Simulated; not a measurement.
# The cost of calculations on C3H9F2O3Ta

C3H9F2O3Ta has 18 atoms, and is taken here as neutral and with spin multiplicity 1. A run at the CCSD(T)/def2-TZVPP level (430 basis functions) needed 59 s, on one NVIDIA H100 GPU and 4 threads of an AMD EPYC 7R13 (Zen 3). Every run below took under a minute.

Neighbour distances include: Ta–F 1.90 to 1.91 Å, Ta–O 1.87 to 1.89 Å, Ta–C 3.07 Å, C–O 1.39 to 1.41 Å. Single points, run with an electronic-structure code. Settings: core potential. Hardware for each run: one NVIDIA H100 GPU and 4 threads of an AMD EPYC 7R13 (Zen 3).

| Method | Basis | Energy (hartree) | Correlation energy (hartree) | HOMO–LUMO gap (eV) | Dipole (D) | Wall time | Notes |
| --- | --- | --- | --- | --- | --- | --- | --- |
| LDA | def2-TZVPP (430 functions) | −598.54637 | – | 5.20 | – | 2.7 s |  |
| BLYP-D4 | def2-TZVPP (430 functions) | −602.54819 | – | 5.29 | – | 3.8 s |  |
| B97M-V | def2-TZVPP (430 functions) | −602.51258 | – | 5.89 | – | 4.0 s |  |
| r²SCAN-D4 | def2-TZVPP (430 functions) | −602.42076 | – | 5.76 | 3.53 | 3.8 s | also forces |
| HSE06-D4 | def2-TZVPP (430 functions) | −602.03056 | – | 6.88 | – | 4.0 s |  |
| PBE0-D4 | def2-TZVPP (430 functions) | −602.05767 | – | 7.66 | – | 2.7 s |  |
| r²SCAN0-D4 | def2-TZVPP (430 functions) | −602.28289 | – | 8.00 | – | 4.1 s |  |
| B2PLYP | def2-TZVPP (430 functions) | −602.17553 | – | – | – | 7.0 s | 8 frozen orbitals |
| MP2 | def2-QZVPP (807 functions) | −601.58273 | −2.33371 | – | – | 8.5 s | 8 frozen orbitals |
| RPA@PBE | def2-TZVPP (430 functions) | −602.37381 | −3.29771 | – | – | 7.5 s | 8 frozen orbitals |
| CCSD(T) | def2-TZVPP (430 functions) | −601.47146 | −2.24846 | – | – | 59 s | 8 frozen orbitals |

No ratio to LDA/def2-TZVPP is drawn for the higher levels, because of different settings or a GPU on a shared host.

The CCSD(T)/def2-TZVPP run was launched with `dft run in.yaml --threads 4 --pin off --events-out ev --progress --plain --max-ram 66560MiB --backend cuda --devices 0, --max-vram 37GiB`.

Each time is the wall time of a single run on a host shared with other jobs, which makes it rough. Other jobs may have used the GPU too. The program was a development build of December 2026, and later builds may differ in speed. Unless noted, its times include a search for a lower state from other starts. The results hold for the settings shown, and need not be converged.
